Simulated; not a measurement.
# How long does r²SCAN take for Si3H4Cl2?

Si3H4Cl2 (SMILES [SiH][SiH](Cl)[SiH2]Cl) has 9 atoms, and is taken here as neutral and with spin multiplicity 1. A run at the r²SCAN-D4/def2-SVP level (110 basis functions) finished in 1.2 s, on 2 threads of an Intel Xeon 6975P-C (Granite Rapids). Every run below took under ten seconds.

Neighbour distances: Si–Cl 2.05 to 2.12 Å, Si–Si 2.30 to 2.34 Å, Si–H 1.47 to 1.50 Å. Single points, computed with an electronic-structure code. Each one ran with 2 threads of an Intel Xeon 6975P-C (Granite Rapids).
- r²SCAN-D4 (def2-SVP, 110 functions; no search from other starts): 1.2 s; energy −1790.59965 hartree, HOMO–LUMO gap 1.73 eV
- HF (STO-3G, 49 functions): 0.16 s; energy −1768.36130 hartree

No cost ratio is given, since the runs differ in settings.

The r²SCAN-D4/def2-SVP run was launched with `dft run input.yaml --threads 2 --pin off --max-ram 4350MiB --events-out events.jsonl --progress --plain --runs-dir runs`.

Each time is the wall time of a single run on a host shared with other jobs, which makes it rough. The program was a development build of December 2026, and later builds may differ in speed. Unless noted, its times include a search for a lower state from other starts. Results belong to these settings; their convergence is not shown here.
